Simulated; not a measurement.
# The cost of calculations on C2BNa

C2BNa (SMILES [B]=C=[C-][Na]) has 4 atoms, and is taken here with a charge of −1 and with spin multiplicity 2. A run at the CCSD(T)/def2-SVPD level (78 basis functions) needed 28 s, on 1 thread of an Intel Xeon at 2.5 GHz (Skylake/Cascade Lake). Every run below took under five minutes.

Neighbour distances: Na–C 2.44 Å, C–C 1.27 Å, B–C 1.47 Å. Single points, computed with an electronic-structure code. Settings: unrestricted. Each run used 1 thread of an Intel Xeon at 2.5 GHz (Skylake/Cascade Lake).
- PBE0 (def2-TZVPD, 146 functions; also forces): 63 s; energy −263.01669 hartree
- MP2 (def2-TZVPPD, 146 functions; 4 frozen orbitals): 75 s; energy −262.71606 hartree, correlation energy −0.52829 hartree
- CCSD(T) (def2-SVPD, 78 functions; 4 frozen orbitals): 28 s; energy −262.37975 hartree, correlation energy −0.36393 hartree

No ratio to PBE0/def2-TZVPD is drawn for MP2/def2-TZVPPD or CCSD(T)/def2-SVPD, since the runs differ in settings. The highest filled level lies above zero in at least one run, where the extra charge is then held only by the finite basis. ⟨S²⟩ of the unrestricted determinant reaches 0.98, against 0.75 for a pure spin state. The T1 diagnostic reaches 0.045, so coupled cluster is less dependable here than usual.

Another geometry was used too. Neighbour distances: Na–C 2.92 Å, C–C 1.26 Å, B–C 1.45 Å. Single point, run with an electronic-structure code. Settings: def2-SVPD (78 functions); unrestricted; no search from other starts. r²SCAN-D4 took 13 s on 1 thread of an Intel Xeon at 2.5 GHz (Skylake/Cascade Lake). Result: energy −262.97724 hartree.

The CCSD(T)/def2-SVPD run was launched with `dft run input.yaml --threads 1 --pin off --max-ram 2610MiB --events-out events.jsonl --progress --plain --runs-dir runs`.

Each time is the wall time of a single run on a host shared with other jobs, which makes it rough. The times of the program are those of a development build of December 2026. Unless noted, its times include a search for a lower state from other starts. The results hold for the settings shown, and need not be converged.
